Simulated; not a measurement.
# How long does CCSD(T) take for C3H4?

C3H4 has 7 atoms, and is taken here as neutral and with spin multiplicity 1. A run at the CCSD(T)/def2-TZVPPD level (179 basis functions) took 14 s, on 4 threads of an Arm Neoverse V2, building on an earlier run. Every run below took under a minute.

Neighbour distances: C–C 1.39 to 1.40 Å, C–H 1.09 to 1.11 Å. Single points, run with an electronic-structure code. Settings: no search from other starts; started from an earlier run. Hardware for each run: 4 threads of an Arm Neoverse V2.
- PBE-D4 (def2-TZVPD, 147 functions): 0.75 s; energy −116.43133 hartree
- r²SCAN-D4 (def2-TZVPD, 147 functions): 1.4 s; energy −116.51292 hartree, HOMO–LUMO gap 0.47 eV
- PBE0-D4 (def2-TZVPD, 147 functions): 0.85 s; energy −116.44210 hartree, HOMO–LUMO gap 2.41 eV
- CCSD(T) (def2-TZVPPD, 179 functions; 3 frozen orbitals): 14 s; energy −116.33301 hartree, correlation energy −0.51583 hartree

No ratio to PBE-D4/def2-TZVPD is drawn for r²SCAN-D4/def2-TZVPD, PBE0-D4/def2-TZVPD or CCSD(T)/def2-TZVPPD, because of different settings or a start from an earlier run.

The CCSD(T)/def2-TZVPPD run was launched with `dft run in.yaml --threads 4 --pin off --events-out ev --progress --plain --max-ram 3916MiB`.

Times are wall-clock times, each measured once on a host shared with other jobs, which makes it rough. The times of the program are those of a development build of December 2026. Results belong to these settings; their convergence is not shown here.
